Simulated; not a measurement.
# Timings for CH5N: PBE, CCSDT(Q) and more

CH5N has 7 atoms, and is taken here as neutral and with spin multiplicity 3, which need not be its ground state. A run at the CCSDT(Q)/cc-pVDZ level (53 basis functions) needed 4.3 s, on one NVIDIA H100 GPU and 2 threads of an AMD EPYC 7R13 (Zen 3).

Neighbour distances: N–H 1.01 to 1.09 Å, C–H 1.08 Å. No bond of normal length joins NH3 and CH2, which come within 1.56 Å. The geometry need not be a minimum. Single points, computed with an electronic-structure code. Settings: cc-pVDZ (53 functions).

| Method | Energy (hartree) | Correlation energy (hartree) | Wall time | Hardware | Notes |
| --- | --- | --- | --- | --- | --- |
| PBE | −95.56637 | – | 0.85 s | 1 thread, AMD EPYC 7R13 (Zen 3) | unrestricted |
| r²SCAN | −95.64609 | – | 1.6 s | 1 thread, AMD EPYC 7R13 (Zen 3) | unrestricted |
| HF | −95.09642 | – | 0.24 s | 1 thread, AMD EPYC 7R13 (Zen 3) | unrestricted |
| B3LYP | −95.70185 | – | 0.97 s | 1 thread, AMD EPYC 7R13 (Zen 3) | unrestricted |
| PBE0 | −95.58216 | – | 1.0 s | 1 thread, AMD EPYC 7R13 (Zen 3) | unrestricted |
| ωB97M-V | −95.63101 | – | 3.6 s | 1 thread, AMD EPYC 7R13 (Zen 3) | unrestricted |
| B2PLYP | −95.58654 | – | 1.2 s | 1 thread, AMD EPYC 7R13 (Zen 3) | 2 frozen orbitals; unrestricted |
| RPA@PBE | −95.59018 | −0.51675 | 1.4 s | 1 thread, AMD EPYC 7R13 (Zen 3) | 2 frozen orbitals; unrestricted |
| MRCISD+Q(4,4) | −95.42623 | – | 1.6 s | 1 × NVIDIA H100 + 2 threads, AMD EPYC 7R13 (Zen 3) | frozen core; restricted open-shell |
| CCSD(T) | −95.42947 | −0.33305 | 1.8 s | 1 thread, AMD EPYC 7R13 (Zen 3) | 2 frozen orbitals; unrestricted |
| CCSDT(Q) | −95.43076 | −0.33434 | 4.3 s | 1 × NVIDIA H100 + 2 threads, AMD EPYC 7R13 (Zen 3) | 2 frozen orbitals; unrestricted |

No ratio to PBE is drawn for the higher levels, because of different hardware or settings or searches for a lower state. CCSDT(Q) lies 1.29 millihartree below CCSD(T).

The CCSDT(Q) run was launched with `dft run in.yaml --threads 2 --pin off --events-out ev --progress --plain --max-ram 16896MiB --backend cuda --devices 0, --max-vram 18GiB`.

Each time is the wall time of a single run on a host shared with other jobs, which makes it rough. Other jobs may have used the GPU too. The program was a development build of December 2026, and later builds may differ in speed. Unless noted, its times include a search for a lower state from other starts. Results belong to these settings; their convergence is not shown here.
